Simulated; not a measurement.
# The cost of calculations on Ti35WO72

The system is a supercell of composition Ti35WO72 with a charge of +2 per cell. A run at the HSE06 level (108 atoms, 1×1×1 shifted k mesh) needed 43 s, on one NVIDIA GB200 GPU and 8 threads of an Arm Neoverse V2. Every run below took under a minute.

Cell: 108 atoms, edges of 11.311, 11.311 and 9.548 Å, angles of 90°, 11.31 Å³ per atom. Single point with forces, populations and analysis of states, computed with an electronic-structure code. Settings: plane waves to 420 eV with PAW; a 1×1×1 shifted k mesh; no spin polarisation; symmetry off. HSE06 took 43 s on one NVIDIA GB200 GPU and 8 threads of an Arm Neoverse V2. Result: gap 4.02 eV, largest force 0.382 eV/Å.

Starting cell: 108 atoms, edges of 11.311, 11.311 and 9.548 Å, angles of 90°, 11.31 Å³ per atom. Its atoms' positions may differ from those above. Relaxation of the atoms, computed with an electronic-structure code. Further output: populations. Settings: plane waves to 420 eV with PAW; a 1×1×1 shifted k mesh; no spin polarisation; symmetry off. PBEsol took 5.4 s on one NVIDIA GB200 GPU and 8 threads of an Arm Neoverse V2. Result: gap 2.53 eV.

The HSE06 run was launched with `dft run in.yaml --threads 8 --pin off --max-ram 118750MiB --runs-dir r --events-out ev --progress --plain --backend cuda --devices 0, --max-vram 170GiB`.

Times are wall-clock times, each measured once on a host shared with other jobs, which makes it rough. Other jobs may have used the GPU too. The times of the program are those of a development build of December 2026. Gaps lie between the cell's highest filled and lowest empty level on the k mesh. The results hold for the settings shown, and need not be converged.
